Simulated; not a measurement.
# C6In: results and run times by method

C6In has 7 atoms, and is taken here with a charge of +1 and with spin multiplicity 3, which need not be its ground state. A run at the PBE0-D4/def2-TZVP level (236 basis functions) finished in 8.5 s, on 4 threads of an Arm Neoverse V2. Every run below took under a minute.

Neighbour distances: In–C 2.57 Å, C–C 1.31 to 1.89 Å. Single points, run with an electronic-structure code. Settings: def2-TZVP (236 functions); unrestricted; no search from other starts; core potential. Each one ran with 4 threads of an Arm Neoverse V2.
- PBE-D4 (started from an earlier run): 13 s; energy −417.96963 hartree
- r²SCAN-D4 (started from an earlier run): 9.5 s; energy −418.17604 hartree
- PBE0-D4: 8.5 s; energy −417.95518 hartree

No ratio to PBE-D4 is drawn for r²SCAN-D4 or PBE0-D4, because of different settings or a start from an earlier run.

The PBE0-D4 run was launched with `dft run in.yaml --threads 4 --pin off --events-out ev --progress --plain --max-ram 4787MiB`.

Times are wall-clock times, each measured once on a shared host, where other jobs can slow it. The program was a development build of December 2026, and later builds may differ in speed. Results belong to these settings; their convergence is not shown here.
